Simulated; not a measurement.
# What PBE and HSE06 cost for Bi2Te3

The system is a slab of composition Bi2Te3. A run at the HSE06 level (5 atoms, 6×6×1 k mesh) needed 8.9 min, on 4 threads of an Arm Neoverse V2. Every run below took under ten minutes.

Cell: 5 atoms, edges of 4.353, 4.353 and 41.027 Å, angles of 90°, 90° and 120°. Single points with bands on a path, run with an electronic-structure code. Settings: no spin polarisation.

| Method | Basis | k mesh | Gap (eV) | Largest force (eV/Å) | Wall time | Hardware | Notes |
| --- | --- | --- | --- | --- | --- | --- | --- |
| PBE-D3(BJ) | PAW, 420 eV | 6×6×1 | 1.10 | 0.033 | 4.9 s | 4 threads, Arm Neoverse V2 | also forces and stress |
| r²SCAN | PAW, 500 eV | 9×9×1 | 1.38 | 0.179 | 43 s | 2 threads, Arm Neoverse V2 | also forces and stress |
| HSE06 | PAW, 420 eV | 6×6×1 | 1.57 | – | 8.9 min | 4 threads, Arm Neoverse V2 |  |

No ratio to PBE-D3(BJ) is drawn for r²SCAN or HSE06, since the runs differ in hardware or settings. The gap is 0.47 eV wider with HSE06 than with PBE-D3(BJ).

The starting cell is the same as above. Relaxations of the atoms and part of the cell, computed with an electronic-structure code. Settings: a 9×9×1 k mesh; no spin polarisation.

| Method | Basis | Gap (eV) | Wall time | Hardware |
| --- | --- | --- | --- | --- |
| PBE-D3(BJ) | PAW, 420 eV | 1.06 | 65 s | 2 threads, Arm Neoverse V1 |
| r²SCAN | PAW, 500 eV | 1.25 | 3.2 min | 2 threads, Arm Neoverse V2 |

No cost ratio is given, since the runs differ in hardware and settings.

The HSE06 run was launched with `dft run input.yaml --threads 4 --pin off --max-ram 10240MiB --backend cpu --events-out ev --progress --plain --runs-dir out`.

Each time is the wall time of a single run on a shared host, where other jobs can slow it. The times of the program are those of a development build of December 2026. Gaps lie between the cell's highest filled and lowest empty level on the k mesh. Results belong to these settings; their convergence is not shown here.
